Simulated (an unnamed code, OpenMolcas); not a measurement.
# C7H9N at 2 levels of theory: results, times and hardware

C7H9N (SMILES Cc1ccncc1C) has 17 atoms, and is taken here as neutral and with spin multiplicity 3, which need not be its ground state. A run at the PBE0-D4/ANO-RCC-VTZP level (366 basis functions) finished in 12 s in the unnamed code, on one NVIDIA H100 GPU and 2 threads of an AMD EPYC 7R13 (Zen 3).

Neighbour distances: C–N 1.32 Å, C–C 1.38 to 1.50 Å, C–H 1.08 to 1.09 Å. Single point with forces, run with OpenMolcas 26.06. Settings: ANO-L-VDZP (157 functions); unrestricted; RICD fitting; r²SCAN50 on 1 thread of an Arm Neoverse V1. Result: energy −326.60093 hartree, dipole 3.24 D.

Another geometry was used too. Neighbour distances: C–N 1.21 to 1.33 Å, C–C 1.15 to 1.76 Å, C–H 0.93 to 1.16 Å. No bond of normal length joins C7H7N, H and H, which come within 1.36 Å. The geometry need not be a minimum. Single point, computed with the unnamed code. Settings: ANO-RCC-VTZP (366 functions); unrestricted. PBE0-D4 took 12 s on one NVIDIA H100 GPU and 2 threads of an AMD EPYC 7R13 (Zen 3). Result: energy −326.31605 hartree.

The PBE0-D4/ANO-RCC-VTZP run was launched with `dft run in.yaml --threads 2 --pin off --events-out ev --progress --plain --max-ram 32768MiB --backend cuda --devices 0, --max-vram 18GiB`.

Times are wall-clock times, each measured once on a shared host, where other jobs can slow it. Other jobs may have used the GPU too. The unnamed code was a development build of December 2026, and later builds may differ in speed. Unless noted, its times include a search for a lower state from other starts. Results belong to these settings; their convergence is not shown here.
